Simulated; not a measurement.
# How long does r²SCAN take for C5H8O2S?

C5H8O2S (SMILES C=CCOC(=S)OC) has 16 atoms, and is taken here as neutral and with spin multiplicity 1. A run at the r²SCAN-D4/def2-SVP level (156 basis functions) needed 2.1 s, on 4 threads of an Arm Neoverse V1.

Neighbour distances: C–S 1.63 Å, C–O 1.32 to 1.43 Å, C–C 1.32 to 1.49 Å, C–H 1.08 to 1.10 Å. Single points, run with an electronic-structure code. Each run used 4 threads of an Arm Neoverse V1.
- r²SCAN-D4 (def2-SVP, 156 functions; no search from other starts): 2.1 s; energy −743.34329 hartree
- HF (STO-3G, 52 functions): 0.22 s; energy −732.47553 hartree

No ratio is drawn from the two times, since the runs differ in settings.

The r²SCAN-D4/def2-SVP run was launched with `dft run input.yaml --threads 4 --pin off --max-ram 7830MiB --events-out events.jsonl --progress --plain --runs-dir runs`.

Each time is the wall time of a single run on a shared host, where other jobs can slow it. The times of the program are those of a development build of December 2026. Unless noted, its times include a search for a lower state from other starts. The results hold for the settings shown, and need not be converged.
